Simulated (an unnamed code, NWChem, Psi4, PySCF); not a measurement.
# Timings for C2H3F3: PBE, CCSD(T) and more

C2H3F3 (SMILES FCC(F)F) has 8 atoms, and is taken here as neutral and with spin multiplicity 1. A run at the CCSD(T)/def2-SVP level (85 basis functions) needed 27 s in the unnamed code, on 1 thread of an Arm Neoverse V1.

Neighbour distances: C–F 1.35 to 1.37 Å, C–C 1.51 Å, C–H 1.09 Å. Single points, computed with the unnamed code. Settings: def2-SVP (85 functions). Hardware for each run: 1 thread of an Arm Neoverse V1.

| Method | Energy (hartree) | Correlation energy (hartree) | HOMO–LUMO gap (eV) | Wall time | Notes |
| --- | --- | --- | --- | --- | --- |
| BLYP | −377.17431 | – | 8.57 | 5.7 s |  |
| PBE | −376.85821 | – | 8.52 | 5.7 s |  |
| r²SCAN | −377.06778 | – | 9.41 | 11 s |  |
| HF | −375.49132 | – | 19.34 | 2.2 s |  |
| B3LYP | −377.24232 | – | 11.00 | 6.6 s |  |
| PBE0 | −376.86914 | – | 11.59 | 6.6 s |  |
| ωB97M-V | −377.12775 | – | 15.87 | 65 s |  |
| PBE-QIDH | −376.72682 | – | – | 9.9 s | 5 frozen orbitals |
| MP2 | −376.31103 | −0.81971 | – | 2.7 s | 5 frozen orbitals |
| RPA@PBE | −376.68498 | −1.23822 | – | 10 s | 5 frozen orbitals |
| CCSD(T) | −376.35767 | −0.86635 | – | 27 s | 5 frozen orbitals |

On like hardware and at like settings, PBE-QIDH took about 1.7 times as long as PBE, MP2 about 0.47 times and RPA@PBE about 1.8 times. A ratio under one can come from fewer iterations or a quieter host. No ratio to PBE is drawn for CCSD(T), since the runs differ in settings. MP2 gives 95 % of the correlation energy of CCSD(T).

Another geometry was used too. Neighbour distances: C–F 1.35 to 1.37 Å, C–C 1.51 Å, C–H 1.09 to 1.10 Å. Single points, computed with PySCF 2.14.0.

| Method | Basis | Energy (hartree) | Correlation energy (hartree) | HOMO–LUMO gap (eV) | Dipole (D) | Notes |
| --- | --- | --- | --- | --- | --- | --- |
| HF | def2-SVP (85 functions) | −375.48826 | – | 18.88 | 3.68 | also forces |
| PBE0 | def2-SVP (85 functions) | −376.86662 | – | 11.24 | 3.04 | also forces |
| G₀W₀@r2SCAN | cc-pVDZ (85 functions) | – | – | 16.55 | – |  |
| CCSD(T) | 6-31G (51 functions) | −376.22729 | −0.56446 | – | – | 5 frozen orbitals |

The GW gap is that between quasiparticle levels.

Neighbour distances: C–F 1.35 to 1.37 Å, C–C 1.51 Å, C–H 1.09 Å. Single points, computed with Psi4 1.11. Settings: def2-SVP (85 functions).

| Method | Energy (hartree) | Correlation energy (hartree) | HOMO–LUMO gap (eV) | Dipole (D) | Notes |
| --- | --- | --- | --- | --- | --- |
| PBE | −376.85821 | – | 8.52 | 1.30 | also forces |
| r²SCAN | −377.06778 | – | 9.41 | 1.43 | also forces |
| HF | −375.49132 | – | 19.34 | 1.78 | also forces |
| B3LYP | −377.24232 | – | 11.00 | 1.43 | also forces |
| B2PLYP | −376.93278 | – | – | – | 5 frozen orbitals; density fitting for correlation |
| MP2 | −376.31103 | −0.81971 | – | – | 5 frozen orbitals |
| MP3 | −376.32927 | −0.83795 | – | – | 5 frozen orbitals |
| CCSD(T) | −376.35767 | −0.86635 | – | – | 5 frozen orbitals |

MP2 gives 95 % of the correlation energy of CCSD(T).

The geometry is the same as just above. Single points, computed with NWChem 7.3.0. Settings: def2-SVP (85 functions).

| Method | Energy (hartree) | Correlation energy (hartree) | HOMO–LUMO gap (eV) | Dipole (D) | Notes |
| --- | --- | --- | --- | --- | --- |
| PBE | −376.85821 | – | 8.52 | 1.30 | also forces |
| TPSS | −377.27585 | – | 8.98 | 1.36 | also forces |
| HF | −375.49132 | – | – | – | also forces |
| ωB97X | −377.15930 | – | 16.45 | 1.50 | also forces |
| B2PLYP | −376.93282 | – | – | – | 5 frozen orbitals |
| MP2 | −376.31103 | −0.81971 | – | – | 5 frozen orbitals; also forces |
| MP3 | −376.32927 | −0.83795 | – | – | 5 frozen orbitals |
| CCSD(T) | −376.35767 | −0.86635 | – | – | 5 frozen orbitals |

MP2 gives 95 % of the correlation energy of CCSD(T).

The CCSD(T)/def2-SVP (unnamed code) run was launched with `dft run job.yaml --threads 1 --pin off --max-ram 3480MiB --events-out events.jsonl --progress --plain --runs-dir runs`.

Times are wall-clock times, each measured once on a host shared with other jobs, which makes it rough. The unnamed code was a development build of December 2026, and later builds may differ in speed. Unless noted, its times include a search for a lower state from other starts. Results belong to these settings; their convergence is not shown here.
